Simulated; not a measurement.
# How long does r²SCAN0 take for VNH3SOF?

VNH3SOF (SMILES [NH2][V]([OH])([F])=[S]) has 8 atoms, and is taken here as neutral and with spin multiplicity 1. A geometry optimisation at the r²SCAN0-D4/def2-SVP level (106 basis functions) took 1.9 min, on 1 thread of an Arm Neoverse V2. Every run below took under five minutes.

Neighbour distances at the start include: V–S 2.02 Å, V–F 1.74 Å, V–O 1.76 Å, V–N 1.82 Å. Geometry optimisations, computed with an electronic-structure code. Settings: def2-SVP (106 functions). Hardware for each run: 1 thread of an Arm Neoverse V2.
- PBE-D4: 27 s; energy −1572.96724 hartree, dipole 2.86 D
- r²SCAN0-D4: 1.9 min; energy −1573.29874 hartree, dipole 3.06 D

No ratio is drawn from the two times, because of possibly different numbers of steps.

The r²SCAN0-D4 run was launched with `dft run input.yaml --threads 1 --pin off --max-ram 2560MiB --backend cpu --events-out ev --progress --plain --runs-dir out`.

Each time is the wall time of a single run on a host shared with other jobs, which makes it rough. The times of the program are those of a development build of December 2026. Unless noted, its times include a search for a lower state from other starts. Results belong to these settings; their convergence is not shown here.
